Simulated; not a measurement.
How long does r²SCAN take for CH3BeClGe?

CH3BeClGe has 7 atoms, and is taken here as neutral and with spin multiplicity 1. A run at the r²SCAN-D4/def2-SVP level (88 basis functions) finished in 1.7 s, on 2 threads of an Arm Neoverse V2. Every run below took under ten seconds.

Neighbour distances include: Ge–Cl 2.44 Å, Ge–C 1.84 Å, Be–Ge 2.51 Å, C–Cl 1.80 Å. Single points, computed with an electronic-structure code. Each run used 2 threads of an Arm Neoverse V2.

Method     Basis                    Energy (hartree)  Wall time  Notes
r²SCAN-D4  def2-SVP (88 functions)  −2591.23007       1.7 s      no search from other starts
HF         STO-3G (40 functions)    −2559.80277       0.16 s

No cost ratio is given, since the runs differ in settings.

The r²SCAN-D4/def2-SVP run was launched with:
    dft run input.yaml --threads 2 --pin off --max-ram 4350MiB --events-out events.jsonl --progress --plain --runs-dir runs

Times are wall-clock times, each measured once on a shared host, where other jobs can slow it. The program was a development build of December 2026, and later builds may differ in speed. Unless noted, its times include a search for a lower state from other starts. Results belong to these settings; their convergence is not shown here.
